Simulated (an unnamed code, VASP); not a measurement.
# KNa3H4 at 2 levels of theory: results, times and hardware

The system is a crystal of composition KNa3H4. A relaxation of cell and atoms at the r²SCAN+rVV10 level (8 atoms, 6×6×6 k mesh) took 59 min in VASP, with 1 MPI rank on an AMD EPYC (Zen 5).

Starting cell: 8 atoms, space group I-42m, edges of 5.740 Å, angles of 116.3°, 116.3° and 96.5°, 17.53 Å³ per atom. Relaxation of cell and atoms, run with VASP 6.6.1. Settings: plane waves to 550 eV with PAW (H, K_sv, Na_pv); a 6×6×6 k mesh; no spin polarisation. r²SCAN+rVV10 took 59 min with 1 MPI rank on an AMD EPYC (Zen 5). Result: relaxed volume 17.43 Å³/atom, gap 3.23 eV.

The time of r²SCAN+rVV10 includes a first relaxation with PBE, which took 10 min.

Starting cell: 8 atoms, edges of 5.685, 5.707 and 5.759 Å, angles of 116.5°, 117.1° and 95.9°, 17.18 Å³ per atom. Relaxation of cell and atoms, computed with the unnamed code. Settings: plane waves to 420 eV with PAW; a 4×4×4 k mesh; no spin polarisation. PBEsol result: relaxed volume 16.00 Å³/atom, gap 2.84 eV.

Each step of the r²SCAN+rVV10 run was launched with `mpirun -np 1 vasp_std > vasp.out`.

Times are wall-clock times, each measured once on a host shared with other jobs, which makes it rough. Gaps are read on the k mesh, which can miss the band edges. The results hold for the settings shown, and need not be converged.
